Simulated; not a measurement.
# C2H8BNO at 11 levels of theory: results, times and hardware

C2H8BNO has 13 atoms, and is taken here as neutral and with spin multiplicity 1. A run at the CCSD(T)/def2-TZVPP level (267 basis functions) finished in 3.0 min, on 4 threads of an Arm Neoverse V2. Every run below took under five minutes.

Neighbour distances include: B–O 1.35 Å, C–N 1.46 Å, C–C 1.52 Å, B–C 1.57 Å. Single points, run with an electronic-structure code. Hardware for each run: 4 threads of an Arm Neoverse V2.

| Method | Basis | Energy (hartree) | Correlation energy (hartree) | HOMO–LUMO gap (eV) | Dipole (D) | Wall time | Notes |
| --- | --- | --- | --- | --- | --- | --- | --- |
| LDA | def2-TZVPP (267 functions) | −233.95204 | – | 3.94 | – | 1.1 s |  |
| revPBE-D4 | def2-TZVPP (267 functions) | −235.94037 | – | 4.20 | – | 1.9 s |  |
| B97M-V | def2-TZVPP (267 functions) | −235.97078 | – | 4.93 | – | 8.0 s |  |
| r²SCAN-D4 | def2-TZVPP (267 functions) | −235.85517 | – | 4.82 | 1.62 | 4.3 s | also forces |
| CAM-B3LYP-D4 | def2-TZVPP (267 functions) | −235.88789 | – | 9.12 | – | 2.8 s |  |
| HSE06-D4 | def2-TZVPP (267 functions) | −235.70425 | – | 5.82 | – | 2.7 s |  |
| PBE0-D4 | def2-TZVPP (267 functions) | −235.71803 | – | 6.62 | – | 2.5 s |  |
| B2PLYP | def2-TZVPP (267 functions) | −235.79584 | – | – | – | 4.9 s | 5 frozen orbitals |
| MP2 | def2-QZVPP (525 functions) | −235.51186 | −0.97025 | – | – | 23 s | 5 frozen orbitals |
| RPA@PBE | def2-TZVPP (267 functions) | −235.96188 | −1.48078 | – | – | 6.0 s | 5 frozen orbitals |
| CCSD(T) | def2-TZVPP (267 functions) | −235.51349 | −0.98337 | – | – | 3.0 min | 5 frozen orbitals |

At the same numerical settings on the same kind of machine, B2PLYP/def2-TZVPP took about 4.4 times as long as LDA/def2-TZVPP, RPA@PBE/def2-TZVPP about 5.5 times and CCSD(T)/def2-TZVPP about 160 times. No ratio to LDA/def2-TZVPP is drawn for r²SCAN-D4/def2-TZVPP or MP2/def2-QZVPP, since the runs differ in settings.

The CCSD(T)/def2-TZVPP run was launched with `dft run in.yaml --threads 4 --pin off --events-out ev --progress --plain --max-ram 10444MiB`.

Times are wall-clock times, each measured once on a host shared with other jobs, which makes it rough. The times of the program are those of a development build of December 2026. Unless noted, its times include a search for a lower state from other starts. Results belong to these settings; their convergence is not shown here.
